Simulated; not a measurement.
# The cost of calculations on Ga26As27

The system is a supercell of composition Ga26As27 with a charge of −2 per cell. A run at the HSE06 level (53 atoms, 1×1×1 shifted k mesh) finished in 38 s, on one NVIDIA H100 GPU and 4 threads of an AMD EPYC 7R13 (Zen 3). Every run below took under a minute.

Cell: 53 atoms, edges of 12.017 Å, angles of 60°, 23.15 Å³ per atom. Single points with forces, computed with an electronic-structure code. Settings: spin-polarised; total moment held. Hardware for each run: one NVIDIA H100 GPU and 4 threads of an AMD EPYC 7R13 (Zen 3).

| Method | Basis | k mesh | Gap (eV) | Largest force (eV/Å) | Net moment (μB) | Wall time |
| --- | --- | --- | --- | --- | --- | --- |
| PBE | PAW (an earlier set), 420 eV | 2×2×2 shifted | none | 0.409 | 1.00 | 5.0 s |
| r²SCAN | PAW (an earlier set), 500 eV | 1×1×1 shifted | 0.34 | 0.407 | 1.00 | 4.3 s |
| HSE06 | PAW (an earlier set), 420 eV | 1×1×1 shifted | – | 0.330 | – | 38 s |

No ratio to PBE is drawn for r²SCAN or HSE06, since the runs differ in settings. At one k point in this cell, the results of HSE06 may be off.

Each time is the wall time of a single run on a shared host, where other jobs can slow it. Other jobs may have used the GPU too. The program was a development build of December 2026, and later builds may differ in speed. With spin, its times can include a search for a lower state. Gaps lie between the cell's highest filled and lowest empty level on the k mesh. Results belong to these settings; their convergence is not shown here.
